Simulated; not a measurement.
The cost of calculations on SeCl4

SeCl4 has 5 atoms, and is taken here with a charge of +1 and with spin multiplicity 2. A run at the PBE0-D4/def2-TZVP level (196 basis functions) needed 9.5 s, on 4 threads of an Arm Neoverse V1, building on an earlier run. Every run below took under a minute.

Neighbour distances: Se–Cl 2.20 to 2.36 Å. Single points, run with an electronic-structure code. Settings: def2-TZVP (196 functions); unrestricted; no search from other starts; started from an earlier run. Each run used 4 threads of an Arm Neoverse V1.

Method     Energy (hartree)  Wall time
PBE-D4     −4240.95527       11 s
r²SCAN-D4  −4241.90257       14 s
PBE0-D4    −4241.14298       9.5 s

No ratio to PBE-D4 is drawn for r²SCAN-D4 or PBE0-D4, because of a start from an earlier run.

The PBE0-D4 run was launched with:
    dft run in.yaml --threads 4 --pin off --events-out ev --progress --plain --max-ram 3916MiB

Times are wall-clock times, each measured once on a host shared with other jobs, which makes it rough. The times of the program are those of a development build of December 2026. Results belong to these settings; their convergence is not shown here.
